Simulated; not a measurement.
The cost of calculations on K3P

The system is a crystal of composition K3P. A relaxation of cell and atoms at the r²SCAN+rVV10 level (4 atoms, 6×6×2 k mesh) finished in 1.9 min, on 2 threads of an AMD EPYC 7R13 (Zen 3). Every run below took under five minutes.

Starting cell: 4 atoms, space group P4/mmm, edges of 3.987, 3.987 and 11.246 Å, angles of 90°, 44.68 Å³ per atom. Relaxation of cell and atoms, computed with an electronic-structure code. Further output: fields on a grid. Settings: plane waves to 500 eV with PAW; a 6×6×2 k mesh; no spin polarisation. r²SCAN+rVV10 took 1.9 min on 2 threads of an AMD EPYC 7R13 (Zen 3). Result: relaxed volume 44.76 Å³/atom, no gap.

Starting cell: 16 atoms, space group P1, edges of 8.015, 7.867 and 11.161 Å, angles of 90.4°, 90.4° and 89.9°, 43.99 Å³ per atom. Relaxation of cell and atoms, computed with an electronic-structure code. Further output: fields on a grid. Settings: plane waves to 420 eV with PAW; a 2×2×2 k mesh; no spin polarisation. PBEsol took 46 s on one NVIDIA H100 GPU and 2 threads of an AMD EPYC 7R13 (Zen 3). Result: relaxed volume 41.23 Å³/atom, no gap.

The r²SCAN+rVV10 run was launched with:
    dft run input.yaml --threads 2 --pin off --max-ram 20275MiB --backend cpu --events-out ev --progress --plain --runs-dir out

Times are wall-clock times, each measured once on a shared host, where other jobs can slow it. Other jobs may have used the GPU too. The times of the program are those of a development build of December 2026. The results hold for the settings shown, and need not be converged.
